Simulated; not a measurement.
Mg23GeF48: results and run times by method

The system is a supercell of composition Mg23GeF48 with a charge of +2 per cell. A run at the HSE06 level (72 atoms, 1×1×1 shifted k mesh) finished in 14 s, on one NVIDIA GB200 GPU and 8 threads of an Arm Neoverse V2.

Cell: 72 atoms, edges of 9.277, 9.277 and 9.187 Å, angles of 90°, 10.98 Å³ per atom. Single point with forces, populations and analysis of states, run with an electronic-structure code. Settings: plane waves to 420 eV with PAW; a 1×1×1 shifted k mesh; no spin polarisation; symmetry off. HSE06 took 14 s on one NVIDIA GB200 GPU and 8 threads of an Arm Neoverse V2. Result: gap 7.64 eV, largest force 0.365 eV/Å.

Starting cell: 72 atoms, edges of 9.277, 9.277 and 9.187 Å, angles of 90°, 10.98 Å³ per atom. Its atoms' positions may differ from those above. Relaxation of the atoms, computed with an electronic-structure code. Further output: populations. Settings: plane waves to 420 eV with PAW; a 1×1×1 shifted k mesh; no spin polarisation; symmetry off. PBEsol took 6.3 s on one NVIDIA GB200 GPU and 8 threads of an Arm Neoverse V2. Result: gap 5.15 eV.

The HSE06 run was launched with:
    dft run in.yaml --threads 8 --pin off --max-ram 118750MiB --runs-dir r --events-out ev --progress --plain --backend cuda --devices 0, --max-vram 170GiB

Each time is the wall time of a single run on a shared host, where other jobs can slow it. Other jobs may have used the GPU too. The times of the program are those of a development build of December 2026. Gaps lie between the cell's highest filled and lowest empty level on the k mesh. Results belong to these settings; their convergence is not shown here.
